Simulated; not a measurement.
# How long does CCSD(T) take for C3H5NO2?

C3H5NO2 (SMILES NC=COC=O) has 11 atoms, and is taken here as neutral and with spin multiplicity 1. A run at the CCSD(T)/def2-TZVPP level (256 basis functions) needed 4.1 min, on 4 threads of an Arm Neoverse V1. Every run below took under five minutes.

Neighbour distances include: C–O 1.19 to 1.39 Å, C–N 1.38 Å, C–C 1.33 Å, N–H 1.01 Å. Single points, computed with an electronic-structure code. Hardware for each run: 4 threads of an Arm Neoverse V1.

| Method | Basis | Energy (hartree) | Correlation energy (hartree) | HOMO–LUMO gap (eV) | Dipole (D) | Wall time | Notes |
| --- | --- | --- | --- | --- | --- | --- | --- |
| LDA | def2-TZVPP (256 functions) | −320.06050 | – | 3.65 | – | 1.2 s |  |
| revPBE-D4 | def2-TZVPP (256 functions) | −322.57421 | – | 3.76 | – | 1.9 s |  |
| B97M-V | def2-TZVPP (256 functions) | −322.58804 | – | 4.26 | – | 9.0 s |  |
| r²SCAN-D4 | def2-TZVPP (256 functions) | −322.47202 | – | 4.13 | 3.52 | 4.6 s | also forces |
| HSE06-D4 | def2-TZVPP (256 functions) | −322.26821 | – | 5.10 | – | 3.0 s |  |
| LC-ωPBE | def2-TZVPP (256 functions) | −322.43290 | – | 10.85 | – | 2.5 s |  |
| PBE0-D4 | def2-TZVPP (256 functions) | −322.28437 | – | 5.88 | – | 2.8 s |  |
| PBE-QIDH | def2-TZVPP (256 functions) | −322.22460 | – | – | – | 6.0 s | 6 frozen orbitals |
| MP2 | def2-QZVPP (492 functions) | −322.04599 | −1.22960 | – | – | 25 s | 6 frozen orbitals |
| RPA@PBE | def2-TZVPP (256 functions) | −322.52027 | −1.79183 | – | – | 6.0 s | 6 frozen orbitals |
| CCSD(T) | def2-TZVPP (256 functions) | −322.02043 | −1.21898 | – | – | 4.1 min | 6 frozen orbitals |

At the same numerical settings on the same kind of machine, PBE-QIDH/def2-TZVPP took about 4.8 times as long as LDA/def2-TZVPP, RPA@PBE/def2-TZVPP about 4.8 times and CCSD(T)/def2-TZVPP about 200 times. No ratio to LDA/def2-TZVPP is drawn for r²SCAN-D4/def2-TZVPP or MP2/def2-QZVPP, since the runs differ in settings.

The CCSD(T)/def2-TZVPP run was launched with `dft run in.yaml --threads 4 --pin off --events-out ev --progress --plain --max-ram 10444MiB`.

Each time is the wall time of a single run on a shared host, where other jobs can slow it. The program was a development build of December 2026, and later builds may differ in speed. Unless noted, its times include a search for a lower state from other starts. The results hold for the settings shown, and need not be converged.
